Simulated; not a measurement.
# WSi17N24 at 2 levels of theory: results, times and hardware

The system is a supercell of composition WSi17N24 with a charge of +2 per cell. A run at the HSE06 level (42 atoms, 1×1×1 shifted k mesh) took 45 s, on 7 threads of an Arm Neoverse V2. Every run below took under a minute.

Starting cell: 42 atoms, edges of 7.625, 7.625 and 8.731 Å, angles of 90°, 90° and 120°, 10.47 Å³ per atom. Relaxation of the atoms, computed with an electronic-structure code. Further output: populations. Settings: plane waves to 420 eV with PAW; a 1×1×1 shifted k mesh; no spin polarisation; symmetry off. PBEsol took 14 s on 7 threads of an Arm Neoverse V2. Result: gap 1.87 eV.

Cell: 42 atoms, edges of 7.625, 7.625 and 8.731 Å, angles of 90°, 90° and 120°, 10.47 Å³ per atom. Its atoms' positions may differ from those above. Single point with forces, populations and analysis of states, computed with an electronic-structure code. Settings: plane waves to 420 eV with PAW; a 1×1×1 shifted k mesh; no spin polarisation; symmetry off. HSE06 took 45 s on 7 threads of an Arm Neoverse V2. Result: gap 3.11 eV, largest force 0.397 eV/Å.

The HSE06 run was launched with `dft run in.yaml --threads 7 --pin off --max-ram 13300MiB --runs-dir r --events-out ev --progress --plain`.

Times are wall-clock times, each measured once on a shared host, where other jobs can slow it. The program was a development build of December 2026, and later builds may differ in speed. Gaps lie between the cell's highest filled and lowest empty level on the k mesh. The 1×1×1 mesh is coarse, and a denser one would cost more. Results belong to these settings; their convergence is not shown here.
